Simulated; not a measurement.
# Timings for PHF2: HF and r²SCAN

PHF2 has 4 atoms, and is taken here as neutral and with spin multiplicity 1. A run at the r²SCAN-D4/def2-SVP level (51 basis functions) finished in 2.5 s, on 1 thread of an Intel Xeon at 2.5 GHz (Skylake/Cascade Lake). Every run below took under ten seconds.

Neighbour distances: P–F 1.64 Å, F–H 0.93 Å. No bond of normal length joins PF and HF, which come within 1.96 Å. Single points, run with an electronic-structure code. Hardware for each run: 1 thread of an Intel Xeon at 2.5 GHz (Skylake/Cascade Lake).
- r²SCAN-D4 (def2-SVP, 51 functions; no search from other starts): 2.5 s; energy −541.14608 hartree
- HF (STO-3G, 20 functions): 0.43 s; energy −533.40495 hartree

No cost ratio is given, since the runs differ in settings.

The r²SCAN-D4/def2-SVP run was launched with `dft run input.yaml --threads 1 --pin off --max-ram 2610MiB --events-out events.jsonl --progress --plain --runs-dir runs`.

Times are wall-clock times, each measured once on a host shared with other jobs, which makes it rough. The program was a development build of December 2026, and later builds may differ in speed. Unless noted, its times include a search for a lower state from other starts. Results belong to these settings; their convergence is not shown here.
